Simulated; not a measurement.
# Li2Br2 at 9 levels of theory: results, times and hardware

Li2Br2 has 4 atoms, and is taken here with a charge of +1 and with spin multiplicity 4, which need not be its ground state. A run at the RPA@PBE/def2-TZVP level (124 basis functions) took 3.9 s, on 4 threads of an Arm Neoverse V1, building on an earlier run. Every run below took under a minute.

Neighbour distances: Br–Br 2.67 Å. No bond of normal length joins Li, Li and Br2, which come within 3.24 Å. Single points, run with an electronic-structure code. Settings: def2-TZVP (124 functions); unrestricted; no search from other starts; started from an earlier run. Hardware for each run: 4 threads of an Arm Neoverse V1.

| Method | Energy (hartree) | Correlation energy (hartree) | Wall time | Notes |
| --- | --- | --- | --- | --- |
| LDA | −5155.65887 | – | 1.4 s |  |
| PBE-D4 | −5162.24881 | – | 2.4 s |  |
| r²SCAN-D4 | −5163.01345 | – | 14 s |  |
| B3LYP-D4 | −5163.13295 | – | 6.5 s |  |
| r²SCAN0-D4 | −5162.99944 | – | 20 s |  |
| ωB97X-V | −5162.53541 | – | 20 s |  |
| B2PLYP | −5162.25815 | – | 8.5 s | 18 frozen orbitals |
| MP2 | −5160.04197 | −0.58390 | 3.3 s | 18 frozen orbitals |
| RPA@PBE | −5160.39438 | −0.99720 | 3.9 s | 18 frozen orbitals |

No ratio to PBE-D4 is drawn for the higher levels, because of a start from an earlier run.

The RPA@PBE run was launched with `dft run in.yaml --threads 4 --pin off --events-out ev --progress --plain --max-ram 3916MiB`.

Each time is the wall time of a single run on a host shared with other jobs, which makes it rough. The program was a development build of December 2026, and later builds may differ in speed. The results hold for the settings shown, and need not be converged.
